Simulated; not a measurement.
# What PBE and HSE06 cost for Si215S

The system is a supercell of composition Si215S with a charge of +2 per cell. A run at the HSE06 level (216 atoms, 1×1×1 shifted k mesh) finished in 4.8 min, on one NVIDIA GB300 GPU and 8 threads of an Arm Neoverse V2. Every run below took under five minutes.

Cell: 216 atoms, edges of 16.298 Å, angles of 90°, 20.04 Å³ per atom. Single point with forces, populations and analysis of states, run with an electronic-structure code. Settings: plane waves to 420 eV with PAW; a 1×1×1 shifted k mesh; no spin polarisation; symmetry off. HSE06 took 4.8 min on one NVIDIA GB300 GPU and 8 threads of an Arm Neoverse V2. Result: gap 1.09 eV, largest force 0.027 eV/Å.

Another structure of this composition, at the start: 216 atoms, edges of 16.293 Å, angles of 90°, 20.02 Å³ per atom. Relaxation of the atoms, run with an electronic-structure code. Further output: field gradients. Settings: plane waves to 420 eV with PAW; a 1×1×1 k mesh; no spin polarisation. PBE took 2.4 min on 16 threads of an Intel Xeon at 2.7 GHz. Result: gap 0.22 eV.

The HSE06 run was launched with `dft run in.yaml --threads 8 --pin off --max-ram 118750MiB --runs-dir r --events-out ev --progress --plain --backend cuda --devices 0,`.

Times are wall-clock times, each measured once on a host shared with other jobs, which makes it rough. Other jobs may have used the GPU too. The times of the program are those of a development build of December 2026. Gaps lie between the cell's highest filled and lowest empty level on the k mesh. Results belong to these settings; their convergence is not shown here.
